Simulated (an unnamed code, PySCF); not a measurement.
# How long does CCSD(T) take for CH7AlO2Si?

CH7AlO2Si (SMILES C[O][Al]([OH])[SiH3]) has 12 atoms, and is taken here as neutral and with spin multiplicity 1. A run at the CCSD(T)/def2-TZVPP level (275 basis functions) took 3.7 min in the unnamed code, on 4 threads of an Arm Neoverse V1.

Neighbour distances include: Al–Si 2.44 Å, Al–O 1.69 Å, C–O 1.40 Å, Si–H 1.49 Å. Single points, run with the unnamed code. Each run used 4 threads of an Arm Neoverse V1.

| Method | Basis | Energy (hartree) | Correlation energy (hartree) | HOMO–LUMO gap (eV) | Dipole (D) | Wall time | Notes |
| --- | --- | --- | --- | --- | --- | --- | --- |
| PBE-D4 | def2-TZVPP (275 functions) | −724.38193 | – | 4.87 | 1.36 | 2.9 s | also forces |
| r²SCAN-D4 | def2-TZVPP (275 functions) | −724.73373 | – | 5.37 | 1.42 | 6.0 s | also forces |
| B3LYP-D4 | def2-TZVPP (275 functions) | −724.95191 | – | 6.53 | 1.43 | 6.0 s | also forces |
| PBE0-D4 | def2-TZVPP (275 functions) | −724.44103 | – | 6.91 | – | 3.6 s |  |
| ωB97X-V | def2-TZVPP (275 functions) | −724.73663 | – | 11.16 | – | 9.5 s |  |
| B2PLYP | def2-TZVPP (275 functions) | −724.51358 | – | – | – | 6.5 s | 13 frozen orbitals |
| MP2 | def2-QZVPP (521 functions) | −723.67320 | −0.92139 | – | – | 30 s | 13 frozen orbitals |
| CCSD(T) | def2-TZVPP (275 functions) | −723.65923 | −0.93319 | – | – | 3.7 min | 13 frozen orbitals |

On like hardware and at like settings, r²SCAN-D4/def2-TZVPP took about 2.1 times as long as PBE-D4/def2-TZVPP, and B3LYP-D4/def2-TZVPP about 2.1 times. No ratio to PBE-D4/def2-TZVPP is drawn for the other higher levels, since the runs differ in settings.

Neighbour distances include: Al–Si 2.44 Å, Al–O 1.69 Å, C–O 1.40 Å, Si–H 1.49 Å. Single points, run with PySCF 2.14.0. Each one ran with 1 thread of an Intel Xeon at 2.5 GHz (Skylake/Cascade Lake).

| Method | Basis | Energy (hartree) | Correlation energy (hartree) | HOMO–LUMO gap (eV) | Dipole (D) | Notes |
| --- | --- | --- | --- | --- | --- | --- |
| SVWN5 | 6-311G** (148 functions) | −721.16245 | – | 4.92 | 1.54 | also forces |
| HF | def2-SVP (113 functions) | −722.30023 | – | 12.81 | 1.74 | also forces |
| PBE0 | def2-SVP (113 functions) | −724.01156 | – | 7.07 | 1.56 | also forces |
| MP2 | 6-31+G* (112 functions) | −723.20817 | −0.62546 | – | – | 13 frozen orbitals; also forces |
| CCSD | pcseg-1 (113 functions) | −723.23692 | −0.71587 | – | – | 13 frozen orbitals |

No ratio to SVWN5/6-311G** is drawn for PBE0/def2-SVP, MP2/6-31+G* or CCSD/pcseg-1, since the runs differ in settings. A busy host probably lengthened the run of HF/def2-SVP.

The CCSD(T)/def2-TZVPP run was launched with `dft run in.yaml --threads 4 --pin off --events-out ev --progress --plain --max-ram 10444MiB`.

Times are wall-clock times, each measured once on a shared host, where other jobs can slow it. The unnamed code was a development build of December 2026, and later builds may differ in speed. Unless noted, its times include a search for a lower state from other starts. Results belong to these settings; their convergence is not shown here.
